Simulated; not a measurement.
# How long does CCSD(T) take for Be3Te2?

Be3Te2 has 5 atoms, and is taken here with a charge of +1 and with spin multiplicity 2. A run at the CCSD(T)/def2-SVP level (79 basis functions) took 14 s, on 4 threads of an Arm Neoverse V2, building on an earlier run. Every run below took under a minute.

Neighbour distances: Be–Te 2.27 to 2.30 Å, Be–Be 2.11 to 2.35 Å. Single points, run with an electronic-structure code. Settings: unrestricted; no search from other starts; core potential; started from an earlier run. Each one ran with 4 threads of an Arm Neoverse V2.

| Method | Basis | Energy (hartree) | Correlation energy (hartree) | Wall time | Notes |
| --- | --- | --- | --- | --- | --- |
| PBE-D4 | def2-TZVP (157 functions) | −580.00095 | – | 2.8 s | also forces |
| revPBE-D4 | def2-TZVP (157 functions) | −580.19862 | – | 2.5 s |  |
| r²SCAN-D4 | def2-TZVP (157 functions) | −580.28150 | – | 7.0 s |  |
| B3LYP-D4 | def2-TZVP (157 functions) | −580.29277 | – | 3.7 s |  |
| PBE0-D4 | def2-TZVP (157 functions) | −580.04698 | – | 4.8 s |  |
| CCSD(T) | def2-SVP (79 functions) | −578.00469 | −0.33101 | 14 s | 8 frozen orbitals |

No ratio to PBE-D4/def2-TZVP is drawn for the higher levels, since the runs differ in settings. ⟨S²⟩ of the unrestricted determinant reaches 0.94, against 0.75 for a pure spin state.

The CCSD(T)/def2-SVP run was launched with `dft run in.yaml --threads 4 --pin off --events-out ev --progress --plain --max-ram 3916MiB`.

Times are wall-clock times, each measured once on a host shared with other jobs, which makes it rough. The times of the program are those of a development build of December 2026. Results belong to these settings; their convergence is not shown here.
